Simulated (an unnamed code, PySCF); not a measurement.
# How long does B3LYP take for C3H7ClSi2?

C3H7ClSi2 (SMILES CC#C[SiH]([SiH3])Cl) has 13 atoms, and is taken here as neutral and with spin multiplicity 1. An NMR calculation at the B3LYP/pcSseg-1 level (158 basis functions) needed 15 s in PySCF, on 1 thread of an Arm Neoverse V1.

Neighbour distances include: Si–Cl 2.08 Å, Si–Si 2.34 Å, Si–C 1.82 Å, C–C 1.22 to 1.45 Å. NMR calculations, run with PySCF 2.14.0 (with in-house routines). Settings: pcSseg-1 (158 functions); density fitting. Each run used 1 thread of an Arm Neoverse V1.

| Method | Mean C shielding (ppm) | Mean H shielding (ppm) | HOMO–LUMO gap (eV) | Wall time |
| --- | --- | --- | --- | --- |
| B97-D | 113.9 | 28.24 | 4.97 | 21 s |
| PBE | 111.6 | 27.95 | 4.86 | 21 s |
| B3LYP | 110.9 | 28.25 | 6.50 | 15 s |
| CAM-B3LYP | 113.1 | 28.25 | 9.26 | 23 s |
| PBE0 | 115.0 | 28.09 | 6.86 | 15 s |

At the same numerical settings on the same kind of machine, PBE0 took about 0.73 times as long as PBE. A ratio under one can come from fewer iterations or a quieter host.

Another geometry was used too. Neighbour distances include: Si–Cl 2.05 Å, Si–Si 2.31 Å, Si–C 1.85 Å, C–C 1.21 to 1.44 Å. Single point, run with the unnamed code. Settings: def2-SVP (131 functions); no search from other starts. r²SCAN-D4 result: energy −1157.13940 hartree.

The r²SCAN-D4/def2-SVP run was launched with `dft run input.yaml --threads 4 --pin off --max-ram 7830MiB --events-out events.jsonl --progress --plain --runs-dir runs`.

Each time is the wall time of a single run on a shared host, where other jobs can slow it. The unnamed code was a development build of December 2026. The results hold for the settings shown, and need not be converged.
